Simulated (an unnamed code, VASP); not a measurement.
# The cost of calculations on PaAs2

The system is a crystal of composition PaAs2. A run at the PBE0 level (6 atoms, 4×4×2 k mesh) finished in 48 min in VASP, with 4 MPI ranks on an Intel Xeon Platinum 8375C (Ice Lake).

Cell: 6 atoms, space group P4/nmm, edges of 3.965, 3.965 and 8.138 Å, angles of 90°, 21.33 Å³ per atom. Single points with forces, stress and populations, run with VASP 6.6.1. Settings: spin-polarised.

| Method | Basis | k mesh | Gap (eV) | Pressure (GPa) | Largest force (eV/Å) | Wall time | Hardware | Notes |
| --- | --- | --- | --- | --- | --- | --- | --- | --- |
| PBE+U | PAW (As, Pa), 500 eV | 6×6×4 | none | 4.7 | 0.029 | 4.2 min | 1 MPI rank, Intel Xeon Platinum 8488C (Sapphire Rapids) | U = 3 eV on Pa |
| PBE0 | PAW (As, Pa), 400 eV | 4×4×2 | none | −0.7 | 0.051 | 48 min | 4 MPI ranks, Intel Xeon Platinum 8375C (Ice Lake) |  |

No cost ratio is given, since the runs differ in hardware and settings. The time of PBE0 includes a first step with PBE, which took 53 s.

Starting cell: 6 atoms, space group P4/nmm, edges of 4.023, 4.023 and 8.239 Å, angles of 90°, 22.22 Å³ per atom. Relaxation of cell and atoms, computed with the unnamed code. Further output: DOS, Bader charges, populations and fields on a grid. Settings: plane waves to 500 eV with PAW; an 8×8×4 k mesh; no spin polarisation; started from an earlier run. r²SCAN result: relaxed volume 21.88 Å³/atom, no gap.

Each step of the PBE0 run was launched with `mpirun -np 4 vasp_std > vasp.out`.

Times are wall-clock times, each measured once on a host shared with other jobs, which makes it rough. The unnamed code was a development build of December 2026. The results hold for the settings shown, and need not be converged.
